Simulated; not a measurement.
The cost of calculations on C4H6BrF3

C4H6BrF3 (SMILES CCC(Br)C(F)(F)F) has 14 atoms, and is taken here as neutral and with spin multiplicity 1. A run at the CCSD(T)/def2-SVP level (160 basis functions) took 2.8 min, on 2 threads of an Intel Xeon at 2.7 GHz.

Neighbour distances: C–Br 1.97 Å, C–F 1.34 to 1.35 Å, C–C 1.53 Å, C–H 1.10 Å. Single points, computed with an electronic-structure code. Each run used 2 threads of an Intel Xeon at 2.7 GHz.

Method   Basis                       Energy (hartree)  Correlation energy (hartree)  Wall time  Notes
MP2      def2-TZVPP (349 functions)  −3027.60528       −1.69865                      26 s       16 frozen orbitals
CCSD(T)  def2-SVP (160 functions)    −3026.46712       −1.42125                      2.8 min    16 frozen orbitals

No cost ratio is given, since the runs differ in settings.

Another geometry was used too. Neighbour distances: C–Br 1.95 Å, C–F 1.33 to 1.34 Å, C–C 1.52 to 1.53 Å, C–H 1.09 Å. Single point, computed with an electronic-structure code. Settings: def2-SVP (160 functions); no search from other starts. r²SCAN-D4 took 5.1 s on 2 threads of an Intel Xeon at 2.7 GHz. Result: energy −3028.86249 hartree, HOMO–LUMO gap 6.02 eV.

The CCSD(T)/def2-SVP run was launched with:
    dft run input.yaml --threads 2 --pin off --max-ram 5220MiB --events-out events.jsonl --progress --plain --runs-dir runs

Each time is the wall time of a single run on a host shared with other jobs, which makes it rough. The times of the program are those of a development build of December 2026. Unless noted, its times include a search for a lower state from other starts. Results belong to these settings; their convergence is not shown here.
